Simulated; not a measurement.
# CH6ClFGeSi at 11 levels of theory: results, times and hardware

CH6ClFGeSi (SMILES [CH3][Ge]([F])([SiH3])[Cl]) has 11 atoms, and is taken here as neutral and with spin multiplicity 1. A run at the CCSD(T)/def2-TZVPP level (278 basis functions) took 3.7 s, on one NVIDIA H100 GPU and 2 threads of an AMD EPYC 7R13 (Zen 3). Every run below took under ten seconds.

Neighbour distances include: Ge–Cl 2.16 Å, Ge–Si 2.39 Å, Ge–F 1.74 Å, Ge–C 1.93 Å. Single points, run with an electronic-structure code. Hardware for each run: one NVIDIA H100 GPU and 2 threads of an AMD EPYC 7R13 (Zen 3).

| Method | Basis | Energy (hartree) | Correlation energy (hartree) | HOMO–LUMO gap (eV) | Dipole (D) | Wall time | Notes |
| --- | --- | --- | --- | --- | --- | --- | --- |
| LDA | def2-TZVPP (278 functions) | −2961.58963 | – | 5.60 | – | 1.3 s |  |
| BLYP-D4 | def2-TZVPP (278 functions) | −2968.46911 | – | 5.70 | – | 1.4 s |  |
| B97M-V | def2-TZVPP (278 functions) | −2967.82438 | – | 6.36 | – | 1.8 s |  |
| r²SCAN-D4 | def2-TZVPP (278 functions) | −2968.31064 | – | 6.30 | 3.03 | 1.8 s | also forces |
| HSE06-D4 | def2-TZVPP (278 functions) | −2967.74438 | – | 7.07 | – | 1.9 s |  |
| PBE0-D4 | def2-TZVPP (278 functions) | −2967.76544 | – | 7.84 | – | 1.4 s |  |
| r²SCAN0-D4 | def2-TZVPP (278 functions) | −2968.26871 | – | 8.16 | – | 1.6 s |  |
| B2PLYP | def2-TZVPP (278 functions) | −2967.72710 | – | – | – | 2.0 s | 21 frozen orbitals |
| MP2 | def2-QZVPP (523 functions) | −2966.18108 | −1.32224 | – | – | 3.0 s | 21 frozen orbitals |
| RPA@PBE | def2-TZVPP (278 functions) | −2966.33273 | −1.62647 | – | – | 2.4 s | 21 frozen orbitals |
| CCSD(T) | def2-TZVPP (278 functions) | −2965.87006 | −1.08151 | – | – | 3.7 s | 21 frozen orbitals |

No ratio to LDA/def2-TZVPP is drawn for the higher levels, because of different settings or a GPU on a shared host.

The CCSD(T)/def2-TZVPP run was launched with `dft run in.yaml --threads 2 --pin off --events-out ev --progress --plain --max-ram 31744MiB --backend cuda --devices 0, --max-vram 18GiB`.

Each time is the wall time of a single run on a shared host, where other jobs can slow it. Other jobs may have used the GPU too. The times of the program are those of a development build of December 2026. Unless noted, its times include a search for a lower state from other starts. Results belong to these settings; their convergence is not shown here.
